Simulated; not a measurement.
# What PBE and r²SCAN cost for La2CdSe4

The system is a crystal of composition La2CdSe4. A run at the r²SCAN level (14 atoms, 4×4×4 k mesh) needed 74 s, on 1 thread of an Intel Xeon Platinum 8259CL (Cascade Lake).

Cell: 14 atoms, space group Fd-3m, edges of 8.672 Å, angles of 60°, 32.94 Å³ per atom. Single points with forces and stress, run with an electronic-structure code. Settings: no spin polarisation. Each one ran with 1 thread of an Intel Xeon Platinum 8259CL (Cascade Lake).
- PBE (plane waves to 420 eV with PAW; 2×2×2 mesh): 17 s; gap 0.70 eV, pressure 0.1 GPa, largest force 0.003 eV/Å
- r²SCAN (plane waves to 500 eV with PAW; 4×4×4 mesh): 74 s; gap 1.12 eV, pressure −0.6 GPa, largest force 0.080 eV/Å

No cost ratio is given, since the runs differ in settings.

The r²SCAN run was launched with `dft run input.yaml --threads 1 --pin off --max-ram 2560MiB --backend cpu --events-out ev --progress --plain --runs-dir out`.

Times are wall-clock times, each measured once on a shared host, where other jobs can slow it. The times of the program are those of a development build of December 2026. Gaps are read on the k mesh, which can miss the band edges. The results hold for the settings shown, and need not be converged.
